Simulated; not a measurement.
# C3H2FNa: results and run times by method

C3H2FNa has 7 atoms, and is taken here as neutral and with spin multiplicity 1. A run at the r²SCAN-D4/def2-SVP level (81 basis functions) took 2.8 s, on 1 thread of an Arm Neoverse V1. Every run below took under ten seconds.

Neighbour distances include: Na–F 2.12 Å, Na–C 2.29 to 2.56 Å, C–F 1.45 Å, C–C 1.26 to 1.33 Å. Single points, run with an electronic-structure code. Hardware for each run: 1 thread of an Arm Neoverse V1.

| Method | Basis | Energy (hartree) | Wall time | Notes |
| --- | --- | --- | --- | --- |
| r²SCAN-D4 | def2-SVP (81 functions) | −377.19475 | 2.8 s | no search from other starts |
| HF | STO-3G (31 functions) | −371.13458 | 0.18 s |  |

No ratio is drawn from the two times, since the runs differ in settings.

The r²SCAN-D4/def2-SVP run was launched with `dft run input.yaml --threads 1 --pin off --max-ram 2610MiB --events-out events.jsonl --progress --plain --runs-dir runs`.

Each time is the wall time of a single run on a shared host, where other jobs can slow it. The program was a development build of December 2026, and later builds may differ in speed. Unless noted, its times include a search for a lower state from other starts. The results hold for the settings shown, and need not be converged.
